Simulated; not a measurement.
# The cost of calculations on SiHSeO

SiHSeO (SMILES O1[SiH][Se]1) has 4 atoms, and is taken here as neutral and with spin multiplicity 2. A run at the CCSD(T)/def2-TZVPP level (135 basis functions) needed 99 s, on 2 threads of an Arm Neoverse V1. Every run below took under five minutes.

Neighbour distances: Si–Se 2.21 Å, Se–O 1.94 Å, Si–O 1.65 Å, Si–H 1.51 Å. Single points, computed with an electronic-structure code. Settings: def2-TZVPP (135 functions); unrestricted. Each run used 2 threads of an Arm Neoverse V1.

| Method | Energy (hartree) | Correlation energy (hartree) | Wall time | Notes |
| --- | --- | --- | --- | --- |
| PBE-D4 | −2766.29389 | – | 3.9 s |  |
| r²SCAN-D4 | −2766.79848 | – | 11 s |  |
| B3LYP-D4 | −2766.92747 | – | 6.0 s |  |
| PBE0-D4 | −2766.38509 | – | 6.0 s |  |
| ωB97M-V | −2766.69147 | – | 20 s |  |
| CCSD(T) | −2764.85532 | −0.63717 | 99 s | 15 frozen orbitals |

No ratio to PBE-D4 is drawn for the higher levels, because of different settings or searches for a lower state.

The CCSD(T) run was launched with `dft run in.yaml --threads 2 --pin off --events-out ev --progress --plain --max-ram 4352MiB`.

Each time is the wall time of a single run on a host shared with other jobs, which makes it rough. The times of the program are those of a development build of December 2026. Unless noted, its times include a search for a lower state from other starts. Results belong to these settings; their convergence is not shown here.
